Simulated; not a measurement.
# GeSiNH5O: results and run times by method

GeSiNH5O has 9 atoms, and is taken here as neutral and with spin multiplicity 1. A run at the CCSD(T)/def2-TZVPP level (222 basis functions) took 1.8 min, on 4 threads of an Arm Neoverse V1. Every run below took under five minutes.

Neighbour distances include: Ge–Si 2.55 Å, Ge–O 1.81 Å, Ge–N 1.84 Å, Si–O 1.66 Å. Single points, run with an electronic-structure code. Each one ran with 4 threads of an Arm Neoverse V1.

| Method | Basis | Energy (hartree) | Correlation energy (hartree) | HOMO–LUMO gap (eV) | Dipole (D) | Wall time | Notes |
| --- | --- | --- | --- | --- | --- | --- | --- |
| LDA | def2-TZVPP (222 functions) | −2494.29576 | – | 4.35 | – | 1.1 s |  |
| BLYP-D4 | def2-TZVPP (222 functions) | −2499.65339 | – | 4.51 | – | 1.8 s |  |
| B97M-V | def2-TZVPP (222 functions) | −2499.13254 | – | 5.13 | – | 8.5 s |  |
| r²SCAN-D4 | def2-TZVPP (222 functions) | −2499.52374 | – | 5.15 | 2.41 | 4.9 s | also forces |
| HSE06-D4 | def2-TZVPP (222 functions) | −2499.08594 | – | 5.97 | – | 3.0 s |  |
| PBE0-D4 | def2-TZVPP (222 functions) | −2499.09859 | – | 6.75 | – | 2.8 s |  |
| r²SCAN0-D4 | def2-TZVPP (222 functions) | −2499.48330 | – | 7.15 | – | 5.5 s |  |
| B2PLYP | def2-TZVPP (222 functions) | −2499.04556 | – | – | – | 4.9 s | 16 frozen orbitals |
| MP2 | def2-QZVPP (423 functions) | −2497.86137 | −1.12322 | – | – | 19 s | 16 frozen orbitals |
| RPA@PBE | def2-TZVPP (222 functions) | −2497.91621 | −1.30807 | – | – | 4.5 s | 16 frozen orbitals |
| CCSD(T) | def2-TZVPP (222 functions) | −2497.55085 | −0.87110 | – | – | 1.8 min | 16 frozen orbitals |

On like hardware and at like settings, B2PLYP/def2-TZVPP took about 4.3 times as long as LDA/def2-TZVPP, RPA@PBE/def2-TZVPP about 3.9 times and CCSD(T)/def2-TZVPP about 94 times. No ratio to LDA/def2-TZVPP is drawn for r²SCAN-D4/def2-TZVPP or MP2/def2-QZVPP, since the runs differ in settings.

The CCSD(T)/def2-TZVPP run was launched with `dft run in.yaml --threads 4 --pin off --events-out ev --progress --plain --max-ram 10444MiB`.

Each time is the wall time of a single run on a host shared with other jobs, which makes it rough. The program was a development build of December 2026, and later builds may differ in speed. Unless noted, its times include a search for a lower state from other starts. The results hold for the settings shown, and need not be converged.
